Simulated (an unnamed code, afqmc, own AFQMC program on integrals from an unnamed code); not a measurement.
# How long does CCSDTQ take for ZrSi?

ZrSi has 2 atoms, and is taken here as neutral and with spin multiplicity 3, which need not be its ground state. A run at the CCSDTQ/def2-SVP level (49 basis functions) needed 3.3 min in the unnamed code, on one NVIDIA H100 GPU and 2 threads of an AMD EPYC 7R13 (Zen 3).

Neighbour distances: Zr–Si 2.39 Å. Single points, run with the unnamed code. Settings: core potential.

| Method | Basis | Energy (hartree) | Correlation energy (hartree) | Dipole (D) | Wall time | Hardware | Notes |
| --- | --- | --- | --- | --- | --- | --- | --- |
| PBE | def2-TZVPP (98 functions) | −336.24333 | – | – | 34 s | 1 × NVIDIA H100 + 2 threads, AMD EPYC 7R13 (Zen 3) | unrestricted |
| B97M-V | def2-TZVPP (98 functions) | −336.30152 | – | – | 29 s | 1 × NVIDIA H100 + 2 threads, AMD EPYC 7R13 (Zen 3) | unrestricted |
| r²SCAN | def2-TZVPP (98 functions) | −336.36215 | – | 3.44 | 60 s | 1 × NVIDIA H100 + 2 threads, AMD EPYC 7R13 (Zen 3) | unrestricted; also forces |
| HF | def2-TZVPP (98 functions) | −335.32874 | – | – | 31 s | 1 thread, AMD EPYC 7R13 (Zen 3) | unrestricted |
| B3LYP | def2-TZVPP (98 functions) | −336.40451 | – | – | 20 s | 1 × NVIDIA H100 + 2 threads, AMD EPYC 7R13 (Zen 3) | unrestricted |
| PBE0 | def2-TZVPP (98 functions) | −336.23376 | – | 3.59 | 12 s | 1 × NVIDIA H100 + 2 threads, AMD EPYC 7R13 (Zen 3) | unrestricted; also forces |
| ωB97M-V | def2-TZVPP (98 functions) | −336.25401 | – | 3.31 | 13 s | 1 × NVIDIA H100 + 2 threads, AMD EPYC 7R13 (Zen 3) | unrestricted; also forces |
| B2PLYP | def2-TZVPP (98 functions) | −336.08278 | – | – | 34 s | 1 × NVIDIA H100 + 2 threads, AMD EPYC 7R13 (Zen 3) | 9 frozen orbitals; unrestricted |
| RPA@PBE | def2-TZVPP (98 functions) | −335.63263 | −0.36404 | – | 20 s | 1 × NVIDIA H100 + 2 threads, AMD EPYC 7R13 (Zen 3) | 9 frozen orbitals; unrestricted |
| CCSD(T) | def2-SVP (49 functions) | −335.37280 | −0.19802 | – | 30 s | 1 thread, AMD EPYC 7R13 (Zen 3) | 9 frozen orbitals; restricted open-shell |
| CCSDT(Q) | def2-TZVPP (98 functions) | −335.52354 | −0.23594 | – | 75 s | 1 × NVIDIA H100 + 2 threads, AMD EPYC 7R13 (Zen 3) | 9 frozen orbitals; restricted open-shell |
| CCSDTQ | def2-SVP (49 functions) | −335.37789 | −0.20311 | – | 3.3 min | 1 × NVIDIA H100 + 2 threads, AMD EPYC 7R13 (Zen 3) | 9 frozen orbitals; restricted open-shell |

No ratio to PBE/def2-TZVPP is drawn for the higher levels, because of different hardware or settings or searches for a lower state. Some correlated runs don't start from the lowest Hartree–Fock determinant. ⟨S²⟩ of the unrestricted determinant reaches 3.63, against 2.00 for a pure spin state. CCSDTQ/def2-SVP lies 5.09 millihartree below CCSD(T)/def2-SVP. The T1 diagnostic reaches 0.097, so coupled cluster is less dependable here than usual.

The geometry is the same as above. Single points, computed with afqmc (an in-house AFQMC program). Settings: def2-SVP (49 functions); restricted open-shell; 8 correlated electrons; integrals made beforehand.

| Method | Energy (hartree) | Hardware | Notes |
| --- | --- | --- | --- |
| AFQMC/HF | −335.35957 | 1 thread, Intel Xeon Platinum 8259CL (Cascade Lake) | phaseless, with the HF trial state; statistical error 2.89 millihartree |
| AFQMC/HF | −335.35714 | 1 × NVIDIA H100 + 2 threads, AMD EPYC 7R13 (Zen 3) | phaseless, with the HF trial state; statistical error 0.84 millihartree |

The CCSDTQ/def2-SVP run was launched with `dft run in.yaml --threads 2 --pin off --events-out ev --progress --plain --max-ram 16896MiB --backend cuda --devices 0, --max-vram 18GiB`.

Times are wall-clock times, each measured once on a shared host, where other jobs can slow it. Other jobs may have used the GPU too. The times of the unnamed code are those of a development build of December 2026. Unless noted, its times include a search for a lower state from other starts. The results hold for the settings shown, and need not be converged.
